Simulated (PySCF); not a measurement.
# What PBE and CAM-B3LYP cost for BiH

BiH has 2 atoms, and is taken here with a charge of +2 and with spin multiplicity 1. A run at the CAM-B3LYP level (31 basis functions) needed 0.50 s in PySCF, on 2 threads of an Arm Neoverse V1, building on an earlier run.

Neighbour distances: Bi–H 1.83 Å. Single points with forces, run with PySCF 2.14.0. Settings: Bi def2-SVP with ECP60, H def2-SVP (31 functions); density fitting; started from an earlier run. Each run used 2 threads of an Arm Neoverse V1.
- PBE: 0.40 s; energy −214.34012 hartree, HOMO–LUMO gap 2.36 eV
- M06-L: 0.60 s; energy −214.46095 hartree, HOMO–LUMO gap 2.92 eV
- CAM-B3LYP: 0.50 s; energy −214.28214 hartree, HOMO–LUMO gap 6.76 eV
- TPSSh: 0.60 s; energy −214.25469 hartree, HOMO–LUMO gap 3.47 eV

No ratio to PBE is drawn for M06-L, CAM-B3LYP or TPSSh, because of a start from an earlier run.

The CAM-B3LYP run was launched with `OMP_NUM_THREADS=2 python run.py`.

Each time is the wall time of a single run on a host shared with other jobs, which makes it rough. Results belong to these settings; their convergence is not shown here.
